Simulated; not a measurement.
# Timings for WSi3: PBE, CCSD(T) and more

WSi3 has 4 atoms, and is taken here with a charge of −1 and with spin multiplicity 4, which need not be its ground state. A run at the CCSD(T)/def2-TZVPD level (172 basis functions) took 3.0 min, on 4 threads of an Arm Neoverse V2, building on an earlier run. Every run below took under five minutes.

Neighbour distances: W–Si 2.32 to 2.50 Å, Si–Si 2.29 to 2.65 Å. Single points, computed with an electronic-structure code. Settings: def2-TZVPD (172 functions); unrestricted; no search from other starts; core potential; started from an earlier run. Each one ran with 4 threads of an Arm Neoverse V2.

| Method | Energy (hartree) | Correlation energy (hartree) | Wall time | Notes |
| --- | --- | --- | --- | --- |
| PBE-D4 | −935.14795 | – | 7.0 s |  |
| r²SCAN-D4 | −935.47830 | – | 17 s |  |
| B3LYP-D4 | −935.59299 | – | 11 s |  |
| PBE0-D4 | −935.15213 | – | 12 s |  |
| r²SCAN0-D4 | −935.39874 | – | 38 s |  |
| PBE-QIDH | −934.74216 | – | 15 s | 15 frozen orbitals |
| RPA@PBE | −934.09910 | −1.10001 | 8.5 s | 15 frozen orbitals |
| CCSD(T) | −933.83046 | −0.73092 | 3.0 min | 15 frozen orbitals |

No ratio to PBE-D4 is drawn for the higher levels, because of different settings or a start from an earlier run. The highest filled level lies above zero in at least one run, where the extra charge is then held only by the finite basis. ⟨S²⟩ of the unrestricted determinant reaches 5.17, against 3.75 for a pure spin state. The T1 diagnostic reaches 0.092, so coupled cluster is less dependable here than usual.

The CCSD(T) run was launched with `dft run in.yaml --threads 4 --pin off --events-out ev --progress --plain --max-ram 3916MiB`.

Each time is the wall time of a single run on a host shared with other jobs, which makes it rough. The times of the program are those of a development build of December 2026. Results belong to these settings; their convergence is not shown here.
